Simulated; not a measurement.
# How long does PBE0 take for As4Te5?

As4Te5 has 9 atoms, and is taken here with a charge of +1 and with spin multiplicity 2. A run at the PBE0-D4/def2-SVP level (258 basis functions) needed 86 s, on 4 threads of an Arm Neoverse V2. Every run below took under five minutes.

Neighbour distances: As–Te 2.62 to 2.66 Å, As–As 2.45 Å. Single points, run with an electronic-structure code. Settings: def2-SVP (258 functions); unrestricted; no search from other starts; core potential. Each one ran with 4 threads of an Arm Neoverse V2.
- PBE-D4 (started from an earlier run): 55 s; energy −10281.20406 hartree
- PBE0-D4: 86 s; energy −10281.50092 hartree

No ratio is drawn from the two times, since the runs differ in settings.

The PBE0-D4 run was launched with `dft run in.yaml --threads 4 --pin off --events-out ev --progress --plain --max-ram 6963MiB`.

Each time is the wall time of a single run on a host shared with other jobs, which makes it rough. The program was a development build of December 2026, and later builds may differ in speed. The results hold for the settings shown, and need not be converged.
